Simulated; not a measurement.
Timings for MoHO2ClF2: LDA, CCSD(T) and more

MoHO2ClF2 (SMILES [O]=[Mo]([OH])([F])([F])[Cl]) has 7 atoms, and is taken here as neutral and with spin multiplicity 1. A run at the CCSD(T)/def2-TZVPP level (236 basis functions) needed 5.9 min, on 4 threads of an Arm Neoverse V2. Every run below took under ten minutes.

Neighbour distances: Mo–Cl 2.28 Å, Mo–F 1.85 Å, Mo–O 1.64 to 1.85 Å, O–H 0.96 Å. Single points, computed with an electronic-structure code. Settings: core potential. Each run used 4 threads of an Arm Neoverse V2.

Method     Basis                       Energy (hartree)  Correlation energy (hartree)  HOMO–LUMO gap (eV)  Dipole (D)  Wall time  Notes
LDA        def2-TZVPP (236 functions)  −875.64791        –                             2.87                –           1.4 s
BLYP-D4    def2-TZVPP (236 functions)  −879.53118        –                             2.85                –           2.3 s
B97M-V     def2-TZVPP (236 functions)  −879.31868        –                             3.30                –           8.5 s
r²SCAN-D4  def2-TZVPP (236 functions)  −879.42044        –                             3.21                2.79        6.0 s      also forces
HSE06-D4   def2-TZVPP (236 functions)  −879.00030        –                             4.22                –           3.5 s
PBE0-D4    def2-TZVPP (236 functions)  −879.02281        –                             5.00                –           3.2 s
ωB97X-V    def2-TZVPP (236 functions)  −879.29040        –                             9.54                –           9.0 s
B2PLYP     def2-TZVPP (236 functions)  −879.13438        –                             –                   –           7.5 s      9 frozen orbitals
MP2        def2-QZVPP (409 functions)  −878.48224        −1.94384                      –                   –           17 s       9 frozen orbitals
RPA@PBE    def2-TZVPP (236 functions)  −878.95756        −2.57350                      –                   –           6.0 s      9 frozen orbitals
CCSD(T)    def2-TZVPP (236 functions)  −878.31687        −1.81402                      –                   –           5.9 min    9 frozen orbitals

With matching settings and hardware, B2PLYP/def2-TZVPP took about 5.2 times as long as LDA/def2-TZVPP, RPA@PBE/def2-TZVPP about 4.1 times and CCSD(T)/def2-TZVPP about 250 times. No ratio to LDA/def2-TZVPP is drawn for r²SCAN-D4/def2-TZVPP or MP2/def2-QZVPP, since the runs differ in settings.

The CCSD(T)/def2-TZVPP run was launched with:
    dft run in.yaml --threads 4 --pin off --events-out ev --progress --plain --max-ram 10444MiB

Times are wall-clock times, each measured once on a shared host, where other jobs can slow it. The times of the program are those of a development build of December 2026. Unless noted, its times include a search for a lower state from other starts. Results belong to these settings; their convergence is not shown here.
